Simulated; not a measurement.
# Timings for CH6GaNS: LDA, CCSD(T) and more

CH6GaNS (SMILES [NH2][GaH][CH2]S) has 10 atoms, and is taken here as neutral and with spin multiplicity 1. A run at the CCSD(T)/def2-TZVPP level (236 basis functions) needed 2.3 min, on 4 threads of an Arm Neoverse V2.

Neighbour distances include: Ga–N 1.81 Å, Ga–C 1.97 Å, C–S 1.82 Å, Ga–H 1.56 Å. Single points, run with an electronic-structure code. Hardware for each run: 4 threads of an Arm Neoverse V2.

| Method | Basis | Energy (hartree) | Correlation energy (hartree) | HOMO–LUMO gap (eV) | Dipole (D) | Wall time | Notes |
| --- | --- | --- | --- | --- | --- | --- | --- |
| LDA | def2-TZVPP (236 functions) | −2414.33615 | – | 4.00 | – | 1.2 s |  |
| BLYP-D4 | def2-TZVPP (236 functions) | −2419.61789 | – | 4.06 | – | 2.0 s |  |
| B97M-V | def2-TZVPP (236 functions) | −2419.10133 | – | 4.54 | – | 9.0 s |  |
| r²SCAN-D4 | def2-TZVPP (236 functions) | −2419.48882 | – | 4.63 | 1.56 | 4.9 s | also forces |
| CAM-B3LYP-D4 | def2-TZVPP (236 functions) | −2419.66783 | – | 8.31 | – | 3.5 s |  |
| HSE06-D4 | def2-TZVPP (236 functions) | −2419.06648 | – | 5.33 | – | 3.4 s |  |
| PBE0-D4 | def2-TZVPP (236 functions) | −2419.08041 | – | 6.10 | – | 3.1 s |  |
| PBE-QIDH | def2-TZVPP (236 functions) | −2418.64041 | – | – | – | 5.5 s | 16 frozen orbitals |
| MP2 | def2-QZVPP (453 functions) | −2417.80569 | −1.09576 | – | – | 21 s | 16 frozen orbitals |
| RPA@PBE | def2-TZVPP (236 functions) | −2417.89997 | −1.31116 | – | – | 5.5 s | 16 frozen orbitals |
| CCSD(T) | def2-TZVPP (236 functions) | −2417.52772 | −0.87452 | – | – | 2.3 min | 16 frozen orbitals |

At the same numerical settings on the same kind of machine, PBE-QIDH/def2-TZVPP took about 4.6 times as long as LDA/def2-TZVPP, RPA@PBE/def2-TZVPP about 4.6 times and CCSD(T)/def2-TZVPP about 110 times. No ratio to LDA/def2-TZVPP is drawn for r²SCAN-D4/def2-TZVPP or MP2/def2-QZVPP, since the runs differ in settings.

The CCSD(T)/def2-TZVPP run was launched with `dft run in.yaml --threads 4 --pin off --events-out ev --progress --plain --max-ram 10444MiB`.

Each time is the wall time of a single run on a shared host, where other jobs can slow it. The program was a development build of December 2026, and later builds may differ in speed. Unless noted, its times include a search for a lower state from other starts. Results belong to these settings; their convergence is not shown here.
